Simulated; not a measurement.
# GeH4 at 12 levels of theory: results, times and hardware

GeH4 has 5 atoms, and is taken here as neutral and with spin multiplicity 1. A run at the CCSD(T)/def2-TZVPP level (104 basis functions) took 3.1 s, on 2 threads of an Arm Neoverse V1.

Neighbour distances: Ge–H 1.59 Å. No bond of normal length joins GeH2, H and H, which come within 0.79 Å. The geometry need not be a minimum. Single points, computed with an electronic-structure code. Each one ran with 2 threads of an Arm Neoverse V1.

| Method | Basis | Energy (hartree) | Correlation energy (hartree) | HOMO–LUMO gap (eV) | Wall time | Notes |
| --- | --- | --- | --- | --- | --- | --- |
| LDA | def2-TZVPP (104 functions) | −2076.11765 | – | – | 0.40 s |  |
| PBE-D4 | def2-TZVPP (104 functions) | −2079.00424 | – | – | 0.60 s |  |
| B97M-V | def2-TZVPP (104 functions) | −2078.93609 | – | – | 3.4 s |  |
| r²SCAN-D4 | def2-TZVPP (104 functions) | −2079.31191 | – | – | 1.4 s |  |
| HF | STO-3G (22 functions) | −2053.92133 | – | – | 0.10 s |  |
| B3LYP-D4 | def2-TZVPP (104 functions) | −2079.38768 | – | – | 0.70 s |  |
| PBE0-D4 | def2-TZVPP (104 functions) | −2079.05873 | – | 5.40 | 0.70 s |  |
| ωB97M-V | def2-TZVPP (104 functions) | −2079.19126 | – | – | 2.9 s |  |
| PBE-QIDH | def2-TZVPP (104 functions) | −2078.72499 | – | – | 1.4 s | 9 frozen orbitals |
| MP2 | def2-QZVPP (209 functions) | −2078.19865 | −0.54941 | – | 3.5 s | 9 frozen orbitals |
| RPA@PBE | def2-TZVPP (104 functions) | −2078.06828 | −0.49093 | – | 1.1 s | 9 frozen orbitals |
| CCSD(T) | def2-TZVPP (104 functions) | −2077.92007 | −0.31374 | – | 3.1 s | 9 frozen orbitals |

With matching settings and hardware, PBE-QIDH/def2-TZVPP took about 0.40 times as long as B97M-V/def2-TZVPP, RPA@PBE/def2-TZVPP about 0.34 times and CCSD(T)/def2-TZVPP about as long. A ratio under one can come from fewer iterations or a quieter host. No ratio to B97M-V/def2-TZVPP is drawn for B3LYP-D4/def2-TZVPP, PBE0-D4/def2-TZVPP or MP2/def2-QZVPP, because of different settings or a very short run.

The CCSD(T)/def2-TZVPP run was launched with `dft run in.yaml --threads 2 --pin off --events-out ev --progress --plain --max-ram 4352MiB`.

Each time is the wall time of a single run on a shared host, where other jobs can slow it. The program was a development build of December 2026, and later builds may differ in speed. Unless noted, its times include a search for a lower state from other starts. Results belong to these settings; their convergence is not shown here.
